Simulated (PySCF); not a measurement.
# How long does PBE0 take for C4H4BNS2?

C4H4BNS2 (SMILES Sc1bnccc1S) has 12 atoms, and is taken here as neutral and with spin multiplicity 1. An NMR calculation at the PBE0/pcSseg-1 level (170 basis functions) took 16 s in PySCF, on 1 thread of an Arm Neoverse V1. Every run below took under a minute.

Neighbour distances include: C–S 1.77 Å, C–N 1.33 Å, C–C 1.38 to 1.41 Å, B–N 1.32 Å. NMR calculation, run with PySCF 2.14.0 (with in-house routines). Settings: pcSseg-1 (170 functions); density fitting. PBE0 took 16 s on 1 thread of an Arm Neoverse V1. Result: mean C shielding 52.6 ppm, mean H shielding 26.37 ppm, HOMO–LUMO gap 3.89 eV.

Another geometry was used too. Neighbour distances include: C–S 1.75 to 1.76 Å, C–N 1.35 Å, C–C 1.38 to 1.41 Å, B–N 1.33 Å. NMR calculation, run with PySCF 2.14.0 (with in-house routines). Settings: pcSseg-1 (170 functions); density fitting; continuum solvent, water. LDA took 10 s on 1 thread of an Arm Neoverse V1. Result: mean C shielding 46.1 ppm, mean H shielding 25.08 ppm, HOMO–LUMO gap 2.45 eV.

Times are wall-clock times, each measured once on a host shared with other jobs, which makes it rough. Results belong to these settings; their convergence is not shown here.
